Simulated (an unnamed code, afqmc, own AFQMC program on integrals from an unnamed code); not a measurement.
# How long does CCSD(T) take for N2H?

N2H has 3 atoms, and is taken here with a charge of +1 and with spin multiplicity 3, which need not be its ground state. A run at the CCSD(T)/def2-QZVPPD level (159 basis functions) took 29 s in the unnamed code, on one NVIDIA H100 GPU and 1 thread of an AMD EPYC 7R13 (Zen 3).

Neighbour distances: N–N 1.16 Å, N–H 1.06 Å. Single points, run with the unnamed code.

| Method | Basis | Energy (hartree) | Correlation energy (hartree) | Wall time | Hardware | Notes |
| --- | --- | --- | --- | --- | --- | --- |
| BLYP | cc-pVDZ (33 functions) | −109.50913 | – | 1.1 s | 1 thread, Arm Neoverse V1 | unrestricted |
| PBE | cc-pVDZ (33 functions) | −109.40461 | – | 1.1 s | 1 thread, Arm Neoverse V1 | unrestricted |
| r²SCAN | cc-pVDZ (33 functions) | −109.46815 | – | 1.7 s | 1 thread, Arm Neoverse V1 | unrestricted |
| HF | cc-pVDZ (33 functions) | −108.96997 | – | 0.33 s | 1 thread, Arm Neoverse V1 | unrestricted |
| B3LYP | cc-pVDZ (33 functions) | −109.52037 | – | 0.81 s | 1 thread, Arm Neoverse V1 | unrestricted |
| PBE0 | cc-pVDZ (33 functions) | −109.39928 | – | 0.75 s | 1 thread, Arm Neoverse V1 | unrestricted |
| ωB97M-V | cc-pVDZ (33 functions) | −109.48431 | – | 3.2 s | 1 thread, Arm Neoverse V1 | unrestricted |
| B2PLYP | cc-pVDZ (33 functions) | −109.42182 | – | 1.2 s | 1 thread, Arm Neoverse V1 | 2 frozen orbitals; unrestricted |
| MP2 | cc-pVDZ (33 functions) | −109.21208 | −0.24798 | 0.81 s | 1 thread, Arm Neoverse V1 | 2 frozen orbitals; restricted open-shell; density fitting |
| RPA@PBE | cc-pVDZ (33 functions) | −109.38367 | −0.44888 | 1.7 s | 1 thread, Arm Neoverse V1 | 2 frozen orbitals; unrestricted |
| CCSD(T) | cc-pVDZ (33 functions) | −109.25975 | −0.28978 | 2.1 s | 1 thread, Arm Neoverse V1 | 2 frozen orbitals; unrestricted |
| CCSD(T) | def2-QZVPPD (159 functions) | −109.37786 | −0.36899 | 29 s | 1 × NVIDIA H100 + 1 thread, AMD EPYC 7R13 (Zen 3) | 2 frozen orbitals; unrestricted |
| CCSDT | cc-pVDZ (33 functions) | −109.26270 | −0.29273 | 64 s | 1 thread, Arm Neoverse V1 | 2 frozen orbitals; unrestricted; also forces |
| CCSDT(Q) | cc-pVDZ (33 functions) | −109.26425 | −0.29428 | 14 s | 1 thread, Arm Neoverse V1 | 2 frozen orbitals; unrestricted |
| CCSDTQ | STO-3G (11 functions) | −107.69589 | −0.13580 | 22 s | 1 thread, Arm Neoverse V1 | 2 frozen orbitals; restricted open-shell |

No ratio to PBE/cc-pVDZ is drawn for the higher levels, because of different hardware or settings or searches for a lower state. CCSDT(Q)/cc-pVDZ lies 4.50 millihartree below CCSD(T)/cc-pVDZ. The T1 diagnostic reaches 0.093, so coupled cluster is less dependable here than usual.

The geometry is the same as above. Single point, run with afqmc (an in-house AFQMC program). Settings: aug-cc-pVDZ (55 functions); unrestricted; 10 correlated electrons; integrals made beforehand. AFQMC/CISD (phaseless, with the CISD trial state; statistical error 0.21 millihartree) result: energy −109.27374 hartree.

The CCSD(T)/def2-QZVPPD run was launched with `dft run in.yaml --threads 1 --pin off --events-out ev --progress --plain --max-ram 24576MiB --backend cuda --devices 0, --max-vram 18GiB`.

Each time is the wall time of a single run on a shared host, where other jobs can slow it. Other jobs may have used the GPU too. The unnamed code was a development build of December 2026, and later builds may differ in speed. Unless noted, its times include a search for a lower state from other starts. Results belong to these settings; their convergence is not shown here.
